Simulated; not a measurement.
B3N4H6Cl at 2 levels of theory: results, times and hardware

B3N4H6Cl (SMILES NB1NBNB(Cl)N1) has 14 atoms, and is taken here as neutral and with spin multiplicity 3, which need not be its ground state. A run at the PBE0/def2-SVPD level (215 basis functions) finished in 5.1 min, on 2 threads of an AMD EPYC (Zen 3). Every run below took under ten minutes.

Neighbour distances: B–Cl 1.80 Å, B–N 1.42 to 1.45 Å, N–H 1.01 Å, B–H 1.21 Å. Single point, run with an electronic-structure code. Settings: def2-SVPD (215 functions); unrestricted. PBE0 took 5.1 min on 2 threads of an AMD EPYC (Zen 3). Result: energy −756.67986 hartree.

Another geometry was used too. Neighbour distances: B–Cl 1.75 Å, B–N 1.40 to 1.44 Å, N–H 1.00 to 1.01 Å, B–H 1.17 Å. Single point, run with an electronic-structure code. Settings: def2-SVP (146 functions); unrestricted; no search from other starts. r²SCAN-D4 took 18 s on 2 threads of an AMD EPYC (Zen 3). Result: energy −756.94900 hartree.

The PBE0/def2-SVPD run was launched with:
    dft run input.yaml --threads 2 --pin off --max-ram 5220MiB --events-out events.jsonl --progress --plain --runs-dir runs

Each time is the wall time of a single run on a host shared with other jobs, which makes it rough. The times of the program are those of a development build of December 2026. Unless noted, its times include a search for a lower state from other starts. Results belong to these settings; their convergence is not shown here.
